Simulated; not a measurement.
GePNF2 at 2 levels of theory: results, times and hardware

GePNF2 (SMILES F[P]1[N]=[Ge]1[F]) has 5 atoms, and is taken here as neutral and with spin multiplicity 3, which need not be its ground state. A run at the r²SCAN-D4/def2-SVP level (92 basis functions) finished in 3.3 s, on 1 thread of an Intel Xeon 6975P-C (Granite Rapids). Every run below took under ten seconds.

Neighbour distances include: Ge–P 2.70 Å, Ge–F 1.83 Å, Ge–N 1.86 Å, P–F 1.64 Å. Single points, run with an electronic-structure code. Settings: unrestricted. Hardware for each run: 1 thread of an Intel Xeon 6975P-C (Granite Rapids).

Method     Basis                    Energy (hartree)  Wall time  Notes
r²SCAN-D4  def2-SVP (92 functions)  −2672.04997       3.3 s      no search from other starts
HF         STO-3G (42 functions)    −2638.40913       0.90 s

No cost ratio is given, since the runs differ in settings.

The r²SCAN-D4/def2-SVP run was launched with:
    dft run input.yaml --threads 1 --pin off --max-ram 2610MiB --events-out events.jsonl --progress --plain --runs-dir runs

Times are wall-clock times, each measured once on a shared host, where other jobs can slow it. The program was a development build of December 2026, and later builds may differ in speed. Unless noted, its times include a search for a lower state from other starts. The results hold for the settings shown, and need not be converged.
